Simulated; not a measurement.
# Timings for CBr2F2: PBE, B2PLYP and more

CBr2F2 has 5 atoms, and is taken here with a charge of +1 and with spin multiplicity 2. A run at the B2PLYP/def2-TZVPP level needed 39 s, on 4 threads of an Intel Xeon at 2.5 GHz (Skylake/Cascade Lake). Every run below took under five minutes.

Neighbour distances: C–Br 1.93 Å, C–F 1.32 Å. Single points, run with an electronic-structure code. Settings: def2-TZVPP; unrestricted. Each run used 4 threads of an Intel Xeon at 2.5 GHz (Skylake/Cascade Lake).

| Method | Energy (hartree) | Wall time | Notes |
| --- | --- | --- | --- |
| PBE-D4 | −5384.81884 | 30 s |  |
| r²SCAN-D4 | −5385.67449 | 55 s |  |
| B3LYP-D4 | −5385.85737 | 26 s |  |
| PBE0-D4 | −5384.97432 | 19 s |  |
| ωB97M-V | −5385.44676 | 69 s |  |
| B2PLYP | −5384.89026 | 39 s | 21 frozen orbitals |

No ratio to PBE-D4 is drawn for the higher levels, because of searches for a lower state.

The B2PLYP run was launched with `dft run input.yaml --threads 4 --pin off --max-ram 10240MiB --backend cpu --events-out ev --progress --plain --runs-dir out`.

Times are wall-clock times, each measured once on a shared host, where other jobs can slow it. The program was a development build of December 2026, and later builds may differ in speed. Unless noted, its times include a search for a lower state from other starts. Results belong to these settings; their convergence is not shown here.
